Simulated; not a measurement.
# Timings for Ba3SrSn4O12: PBEsol and r²SCAN

The system is a periodic cell of composition Ba3SrSn4O12. A run at the r²SCAN level (40 atoms, 1×1×1 shifted k mesh) took 18 s, on 7 threads of an Arm Neoverse V2. Every run below took under five minutes.

Starting cell: 40 atoms, edges of 8.212 Å, angles of 90°, 13.85 Å³ per atom. Relaxation of the atoms and part of the cell, run with an electronic-structure code. Further output: populations. Settings: plane waves to 420 eV with PAW; a 1×1×1 shifted k mesh; no spin polarisation; symmetry off. PBEsol took 67 s on 7 threads of an Arm Neoverse V2. Result: relaxed volume 13.84 Å³/atom, gap 2.66 eV.

Another cell: 40 atoms, space group P1, edges of 8.212 Å, angles of 90°, 13.84 Å³ per atom. Single point with forces, populations and analysis of states, computed with an electronic-structure code. Settings: plane waves to 500 eV with PAW; a 1×1×1 shifted k mesh; no spin polarisation; symmetry off. r²SCAN took 18 s on 7 threads of an Arm Neoverse V2. Result: gap 3.36 eV, largest force 0.137 eV/Å.

The r²SCAN run was launched with `dft run in.yaml --threads 7 --pin off --max-ram 13300MiB --runs-dir r --events-out ev --progress --plain`.

Each time is the wall time of a single run on a shared host, where other jobs can slow it. The program was a development build of December 2026, and later builds may differ in speed. Gaps are read on the k mesh, which can miss the band edges. The 1×1×1 mesh is coarse, and a denser one would cost more. Results belong to these settings; their convergence is not shown here.
